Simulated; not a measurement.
How long does HSE06 take for As2Te2S?

The system is a crystal of composition As2Te2S. A run at the HSE06 level (5 atoms, 4×4×4 k mesh) took 44 s, on 4 threads of an Arm Neoverse V1. Every run below took under five minutes.

Cell: 5 atoms, space group R-3m, edges of 9.945 Å, angles of 22.6°, 25.57 Å³ per atom. Single points with forces and stress, computed with an electronic-structure code. Settings: no spin polarisation.

Method  Basis        k mesh  Gap (eV)  Pressure (GPa)  Largest force (eV/Å)  Wall time  Hardware                                            Notes
PBE     PAW, 420 eV  6×6×6   0.59      1.7             0.182                 3.0 s      4 threads, Arm Neoverse V1
r²SCAN  PAW, 500 eV  8×8×8   0.80      0.9             0.030                 13 s       4 threads, Arm Neoverse V2                          also bands on a path and fields on a grid
HSE06   PAW, 420 eV  4×4×4   1.05      −0.6            0.285                 44 s       4 threads, Arm Neoverse V1
PBE0    PAW, 420 eV  4×4×4   1.60      −0.6            0.316                 46 s       1 × NVIDIA H100 + 2 threads, AMD EPYC 7R13 (Zen 3)  also bands on a path

No ratio to PBE is drawn for r²SCAN, HSE06 or PBE0, since the runs differ in hardware or settings.

Starting cell: 5 atoms, space group R-3m, edges of 9.628 Å, angles of 23.3°, 24.54 Å³ per atom. Relaxations of cell and atoms, computed with an electronic-structure code. Settings: an 8×8×8 k mesh; no spin polarisation. Each run used 2 threads of an AMD EPYC 7R13 (Zen 3).

Method        Basis        Relaxed volume (Å³/atom)  Gap (eV)  Wall time  Notes
PBE-D4        PAW, 420 eV  24.55                     0.44      25 s       also fields on a grid
r²SCAN+rVV10  PAW, 500 eV  25.57                     0.79      1.9 min

No cost ratio is given, since the runs differ in settings.

The HSE06 run was launched with:
    dft run input.yaml --threads 4 --pin off --max-ram 4608MiB --backend cpu --events-out ev --progress --plain --runs-dir out

Each time is the wall time of a single run on a shared host, where other jobs can slow it. Other jobs may have used the GPU too. The times of the program are those of a development build of December 2026. Gaps are read on the k mesh, which can miss the band edges. Results belong to these settings; their convergence is not shown here.
